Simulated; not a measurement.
# What r²SCAN and CCSD(T) cost for C4H6N2Se

C4H6N2Se (SMILES [SeH]Cc1ncc[nH]1) has 13 atoms, and is taken here as neutral and with spin multiplicity 1. A run at the CCSD(T)/def2-SVP level (146 basis functions) finished in 43 s, on 4 threads of an Arm Neoverse V1. Every run below took under a minute.

Neighbour distances include: C–Se 1.97 Å, C–N 1.31 to 1.37 Å, C–C 1.38 to 1.48 Å, Se–H 1.47 Å. Single points, computed with an electronic-structure code. Each run used 4 threads of an Arm Neoverse V1.

| Method | Basis | Energy (hartree) | Correlation energy (hartree) | HOMO–LUMO gap (eV) | Dipole (D) | Wall time | Notes |
| --- | --- | --- | --- | --- | --- | --- | --- |
| PBE0 | def2-SVPD (209 functions) | −2666.03477 | – | 6.13 | 3.02 | 6.9 s | also forces |
| MP2 | def2-TZVPP (318 functions) | −2665.11714 | −1.32328 | – | – | 11 s | 15 frozen orbitals |
| CCSD(T) | def2-SVP (146 functions) | −2664.37463 | −1.17370 | – | – | 43 s | 15 frozen orbitals |

No ratio to PBE0/def2-SVPD is drawn for MP2/def2-TZVPP or CCSD(T)/def2-SVP, since the runs differ in settings.

Another geometry was used too. Neighbour distances include: C–Se 2.00 Å, C–N 1.31 to 1.37 Å, C–C 1.36 to 1.47 Å, Se–H 1.45 Å. Single point, run with an electronic-structure code. Settings: def2-SVP (146 functions); no search from other starts. r²SCAN-D4 took 2.2 s on 4 threads of an Arm Neoverse V1. Result: energy −2666.44634 hartree.

The CCSD(T)/def2-SVP run was launched with `dft run input.yaml --threads 4 --pin off --max-ram 7830MiB --events-out events.jsonl --progress --plain --runs-dir runs`.

Times are wall-clock times, each measured once on a host shared with other jobs, which makes it rough. The times of the program are those of a development build of December 2026. Unless noted, its times include a search for a lower state from other starts. Results belong to these settings; their convergence is not shown here.
